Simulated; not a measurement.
# What PBE and CCSD(T) cost for C2H9AlOSi

C2H9AlOSi (SMILES [CH3][AlH][O]C[SiH3]) has 14 atoms, and is taken here as neutral and with spin multiplicity 1. A run at the CCSD(T)/def2-TZVPP level (303 basis functions) finished in 17 min, on 4 threads of an Arm Neoverse V1.

Neighbour distances include: Al–O 1.70 Å, Si–C 1.89 Å, Al–C 1.94 Å, C–O 1.41 Å. Single points, run with an electronic-structure code. Each one ran with 4 threads of an Arm Neoverse V1.

| Method | Basis | Energy (hartree) | Correlation energy (hartree) | HOMO–LUMO gap (eV) | Dipole (D) | Wall time | Notes |
| --- | --- | --- | --- | --- | --- | --- | --- |
| PBE-D4 | def2-TZVPP (303 functions) | −688.40180 | – | 4.81 | 0.82 | 3.5 s | also forces |
| r²SCAN-D4 | def2-TZVPP (303 functions) | −688.74457 | – | 5.42 | 0.80 | 7.0 s | also forces |
| PBE0-D4 | def2-TZVPP (303 functions) | −688.47094 | – | 6.92 | – | 4.5 s |  |
| ωB97M-V | def2-TZVPP (303 functions) | −688.76748 | – | 10.79 | 0.76 | 18 s | also forces |
| ωB97X-V | def2-TZVPP (303 functions) | −688.75380 | – | 11.20 | – | 12 s |  |
| B2PLYP | def2-TZVPP (303 functions) | −688.52059 | – | – | – | 8.0 s | 13 frozen orbitals |
| MP2 | def2-QZVPP (581 functions) | −687.68678 | −0.85365 | – | – | 36 s | 13 frozen orbitals |
| CCSD(T) | def2-TZVPP (303 functions) | −687.69523 | −0.88618 | – | – | 17 min | 13 frozen orbitals |

At the same numerical settings on the same kind of machine, r²SCAN-D4/def2-TZVPP took about 2.0 times as long as PBE-D4/def2-TZVPP, and ωB97M-V/def2-TZVPP about 5.0 times. No ratio to PBE-D4/def2-TZVPP is drawn for the other higher levels, since the runs differ in settings.

The CCSD(T)/def2-TZVPP run was launched with `dft run in.yaml --threads 4 --pin off --events-out ev --progress --plain --max-ram 10444MiB`.

Times are wall-clock times, each measured once on a shared host, where other jobs can slow it. The program was a development build of December 2026, and later builds may differ in speed. Unless noted, its times include a search for a lower state from other starts. Results belong to these settings; their convergence is not shown here.
